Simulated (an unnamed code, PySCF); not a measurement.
# How long does PBE0 take for C4H13BS?

C4H13BS (SMILES [BH3-][S+](C)CCC) has 19 atoms, and is taken here as neutral and with spin multiplicity 1. An NMR calculation at the PBE0/pcSseg-1 level (174 basis functions) needed 37 s in PySCF, on 1 thread of an Arm Neoverse N1.

Neighbour distances include: C–S 1.82 to 1.83 Å, B–S 1.98 Å, C–C 1.52 to 1.53 Å, C–H 1.09 Å. NMR calculations, run with PySCF 2.14.0 (with in-house routines). Settings: density fitting. Hardware for each run: 1 thread of an Arm Neoverse N1.
- PBE (pcSseg-1, 174 functions): 48 s; mean C shielding 149.5 ppm, mean H shielding 29.87 ppm, HOMO–LUMO gap 6.05 eV
- B97-2 (ANO-RCC-VDZP, 153 functions): 44 s; mean C shielding 158.8 ppm, mean H shielding 30.12 ppm, HOMO–LUMO gap 7.68 eV
- PBE0 (pcSseg-1, 174 functions; also field gradients): 37 s; mean C shielding 155.7 ppm, mean H shielding 29.99 ppm, HOMO–LUMO gap 8.37 eV

No ratio to PBE/pcSseg-1 is drawn for B97-2/ANO-RCC-VDZP or PBE0/pcSseg-1, since the runs differ in settings.

Another geometry was used too. Neighbour distances include: C–S 1.82 to 1.84 Å, B–S 1.97 Å, C–C 1.52 Å, C–H 1.08 to 1.09 Å. Single point, computed with the unnamed code. Settings: def2-SVP (153 functions); no search from other starts. r²SCAN-D4 result: energy −582.86824 hartree, HOMO–LUMO gap 6.56 eV.

The r²SCAN-D4/def2-SVP run was launched with `dft run input.yaml --threads 2 --pin off --max-ram 6090MiB --events-out events.jsonl --progress --plain --runs-dir runs`.

Each time is the wall time of a single run on a shared host, where other jobs can slow it. The results hold for the settings shown, and need not be converged.
